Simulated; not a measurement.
# Timings for C6H8OS: HF and r²SCAN

C6H8OS (SMILES CC(=S)C1C=CCO1) has 16 atoms, and is taken here as neutral and with spin multiplicity 1. A run at the r²SCAN-D4/def2-SVP level (156 basis functions) took 2.5 s, on 4 threads of an Arm Neoverse V1.

Neighbour distances: C–S 1.62 Å, C–O 1.41 to 1.42 Å, C–C 1.32 to 1.51 Å, C–H 1.07 to 1.10 Å. Single points, computed with an electronic-structure code. Each run used 4 threads of an Arm Neoverse V1.
- r²SCAN-D4 (def2-SVP, 156 functions; no search from other starts): 2.5 s; energy −706.25702 hartree
- HF (STO-3G, 52 functions): 0.24 s; energy −696.04235 hartree

No cost ratio is given, since the runs differ in settings.

The r²SCAN-D4/def2-SVP run was launched with `dft run input.yaml --threads 4 --pin off --max-ram 7830MiB --events-out events.jsonl --progress --plain --runs-dir runs`.

Times are wall-clock times, each measured once on a host shared with other jobs, which makes it rough. The program was a development build of December 2026, and later builds may differ in speed. Unless noted, its times include a search for a lower state from other starts. The results hold for the settings shown, and need not be converged.
